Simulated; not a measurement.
# Timings for Ca16Se15S: PBEsol and HSE06

The system is a periodic cell of composition Ca16Se15S. A run at the HSE06 level (64 atoms, 1×1×1 k mesh) finished in 43 s, on one NVIDIA GB200 GPU and 8 threads of an Arm Neoverse V2. Every run below took under a minute.

Cell: 64 atoms, space group Cmmm, edges of 11.708 Å, angles of 90°, 25.08 Å³ per atom. Single point with forces, populations and analysis of states, computed with an electronic-structure code. Settings: plane waves to 420 eV with PAW; a 1×1×1 k mesh; no spin polarisation. HSE06 took 43 s on one NVIDIA GB200 GPU and 8 threads of an Arm Neoverse V2. Result: gap 2.91 eV, largest force 0.009 eV/Å.

Starting cell: 64 atoms, edges of 11.709 Å, angles of 90°, 25.08 Å³ per atom. Relaxation of the atoms and part of the cell, computed with an electronic-structure code. Further output: populations. Settings: plane waves to 420 eV with PAW; a 1×1×1 shifted k mesh; no spin polarisation; symmetry off. PBEsol took 8.4 s on one NVIDIA GB200 GPU and 8 threads of an Arm Neoverse V2. Result: relaxed volume 25.08 Å³/atom, gap 2.61 eV.

The HSE06 run was launched with `dft run in.yaml --threads 8 --pin off --max-ram 118750MiB --runs-dir r --events-out ev --progress --plain --backend cuda --devices 0, --max-vram 170GiB`.

Each time is the wall time of a single run on a host shared with other jobs, which makes it rough. Other jobs may have used the GPU too. The times of the program are those of a development build of December 2026. Gaps are read on the k mesh, which can miss the band edges. Results belong to these settings; their convergence is not shown here.
